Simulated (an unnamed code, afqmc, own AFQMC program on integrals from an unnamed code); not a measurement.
# NiH2O at 8 levels of theory: results, times and hardware

NiH2O has 4 atoms, and is taken here with a charge of +1 and with spin multiplicity 4, which need not be its ground state. A run at the AFQMC/CISD/def2-TZVP level (88 basis functions) finished in afqmc, on one NVIDIA H100 GPU and 2 threads of an AMD EPYC 7R13 (Zen 3), building on an earlier run.

Neighbour distances: Ni–O 2.15 Å, O–H 0.96 Å. Single points, run with the unnamed code. Settings: unrestricted.

| Method | Basis | Energy (hartree) | Correlation energy (hartree) | Wall time | Hardware | Notes |
| --- | --- | --- | --- | --- | --- | --- |
| PBE | def2-TZVP (88 functions) | −1584.12731 | – | 29 s | 1 thread, AMD EPYC 7R13 (Zen 3) |  |
| r²SCAN | def2-TZVP (88 functions) | −1584.41676 | – | 43 s | 1 thread, AMD EPYC 7R13 (Zen 3) |  |
| B3LYP | def2-TZVP (88 functions) | −1584.51312 | – | 49 s | 1 thread, AMD EPYC 7R13 (Zen 3) |  |
| PBE0 | def2-TZVP (88 functions) | −1584.15213 | – | 34 s | 1 thread, AMD EPYC 7R13 (Zen 3) |  |
| ωB97M-V | def2-TZVP (88 functions) | −1584.35370 | – | 4.1 min | 1 thread, AMD EPYC 7R13 (Zen 3) |  |
| B2PLYP | def2-TZVP (88 functions) | −1584.11904 | – | 82 s | 1 thread, AMD EPYC 7R13 (Zen 3) | 10 frozen orbitals |
| CCSD(T) | def2-TZVPP (123 functions) | −1583.25126 | −0.54968 | 21 s | 1 × NVIDIA H100 + 1 thread, AMD EPYC 7R13 (Zen 3) | 10 frozen orbitals |
| CCSD(T) | def2-QZVPP (217 functions) | −1583.32718 | −0.58906 | 56 s | 1 × NVIDIA H100 + 1 thread, AMD EPYC 7R13 (Zen 3) | 10 frozen orbitals |

No ratio to PBE/def2-TZVP is drawn for the higher levels, because of different hardware or settings or searches for a lower state.

The geometry is the same as above. Single point, run with afqmc (an in-house AFQMC program). Settings: def2-TZVP (88 functions); unrestricted; 17 correlated electrons; integrals made beforehand. AFQMC/CISD (phaseless, with the CISD trial state; statistical error 0.14 millihartree) result: energy −1583.18831 hartree.

The AFQMC/CISD/def2-TZVP run was launched with `afqmc ham --method phaseless --trial cisd --walkers 3400 --populations 20 --least-time 60 --time-step 0.005 --steps-per-block 50 --equilibration-blocks 40 --max-blocks 4000 --target-error 0.00024 --factor-cut 1e-05 --start spin_pure --seed 6045 --release-times 0.24,0.6,1.2,1.8,2.6 --release-step 0.04 --release-every 4 --taylor-order 6`.

Times are wall-clock times, each measured once on a host shared with other jobs, which makes it rough. Other jobs may have used the GPU too. The unnamed code was a development build of December 2026, and later builds may differ in speed. Unless noted, its times include a search for a lower state from other starts. The results hold for the settings shown, and need not be converged.
